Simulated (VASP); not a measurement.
# What PBEsol and r²SCAN cost for RuCuAs

The system is a crystal of composition RuCuAs. A relaxation of cell and atoms at the r²SCAN level (9 atoms, 6×6×9 k mesh) took 3.8 h in VASP, with 1 MPI rank on an Intel Xeon (Emerald Rapids).

Starting cell: 9 atoms, space group P-62m, edges of 6.458, 6.458 and 3.582 Å, angles of 90°, 90° and 120°, 14.37 Å³ per atom. Relaxation of cell and atoms, computed with VASP 6.6.1. Settings: plane waves to 600 eV with PAW (As, Cu, Ru_pv); a 6×6×9 k mesh; no spin polarisation. r²SCAN took 3.8 h with 1 MPI rank on an Intel Xeon (Emerald Rapids). Result: relaxed volume 14.04 Å³/atom, no gap.

The time of r²SCAN includes a first step with PBE, which took 9.1 min.

Another cell: 9 atoms, space group P-62m, edges of 6.448, 6.448 and 3.439 Å, angles of 90°, 90° and 120°, 13.76 Å³ per atom. Single point with forces, stress and fields on a grid, run with VASP 6.6.1. Settings: plane waves to 600 eV with PAW (As, Cu, Ru_pv); a 5×5×7 k mesh; no spin polarisation. PBEsol took 3.1 min with 1 MPI rank on an Intel Xeon. Result: no gap, pressure 0.5 GPa, largest force 0.011 eV/Å.

Each step of the r²SCAN run was launched with `mpirun -np 1 vasp_std > vasp.out`.

Each time is the wall time of a single run on a host shared with other jobs, which makes it rough. Results belong to these settings; their convergence is not shown here.
